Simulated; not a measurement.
# Timings for CoSi32: PBE, HSE06 and more

The system is a supercell of composition CoSi32. A run at the HSE06 level (33 atoms, 1×1×1 shifted k mesh) needed 28 s, on one NVIDIA H100 GPU and 2 threads of an AMD EPYC 7R13 (Zen 3), building on an earlier run. Every run below took under a minute.

Cell: 33 atoms, edges of 9.474 Å, angles of 109.5°, 19.84 Å³ per atom. Single points with forces, run with an electronic-structure code. Settings: a 1×1×1 shifted k mesh; spin-polarised; total moment held. Each run used one NVIDIA H100 GPU and 2 threads of an AMD EPYC 7R13 (Zen 3).
- LDA (plane waves to 420 eV with PAW (an earlier set)): 4.3 s; gap 0.04 eV, largest force 0.233 eV/Å, net moment 1.00 μB
- PBE (plane waves to 550 eV with PAW (an earlier set)): 7.1 s; gap 0.16 eV, largest force 0.006 eV/Å, net moment 1.00 μB
- r²SCAN (plane waves to 500 eV with PAW (an earlier set)): 4.6 s; gap 0.53 eV, largest force 0.105 eV/Å, net moment 1.00 μB
- HSE06 (plane waves to 420 eV with PAW (an earlier set); started from an earlier run; also populations, field gradients and analysis of states): 28 s; largest force 0.179 eV/Å

No ratio to PBE is drawn for r²SCAN or HSE06, since the runs differ in settings. At one k point in this cell, the results of HSE06 may be off.

Each time is the wall time of a single run on a host shared with other jobs, which makes it rough. Other jobs may have used the GPU too. The program was a development build of December 2026, and later builds may differ in speed. With spin, its times can include a search for a lower state. Gaps lie between the cell's highest filled and lowest empty level on the k mesh. The 1×1×1 mesh is coarse, and a denser one would cost more. Some runs may not have reached the lowest state. Results belong to these settings; their convergence is not shown here.
